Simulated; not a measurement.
# What PBE and PBE0 cost for C4H10Zn

C4H10Zn has 15 atoms, and is taken here as neutral and with spin multiplicity 3, which need not be its ground state. A run at the PBE0-D4/def2-TZVP level (232 basis functions) took 11 s, on 4 threads of an Intel Xeon 6975P-C (Granite Rapids). Every run below took under a minute.

Neighbour distances: Zn–C 1.95 to 1.96 Å, C–C 1.53 to 1.54 Å, C–H 1.11 Å. Single points, computed with an electronic-structure code. Settings: def2-TZVP (232 functions); unrestricted; no search from other starts. Hardware for each run: 4 threads of an Intel Xeon 6975P-C (Granite Rapids).

| Method | Energy (hartree) | Wall time | Notes |
| --- | --- | --- | --- |
| PBE-D4 | −1937.21392 | 4.8 s | started from an earlier run |
| r²SCAN-D4 | −1937.58605 | 12 s | started from an earlier run |
| PBE0-D4 | −1937.25125 | 11 s |  |

No ratio to PBE-D4 is drawn for r²SCAN-D4 or PBE0-D4, because of different settings or a start from an earlier run.

The PBE0-D4 run was launched with `dft run in.yaml --threads 4 --pin off --events-out ev --progress --plain --max-ram 8704MiB`.

Times are wall-clock times, each measured once on a shared host, where other jobs can slow it. The program was a development build of December 2026, and later builds may differ in speed. Results belong to these settings; their convergence is not shown here.
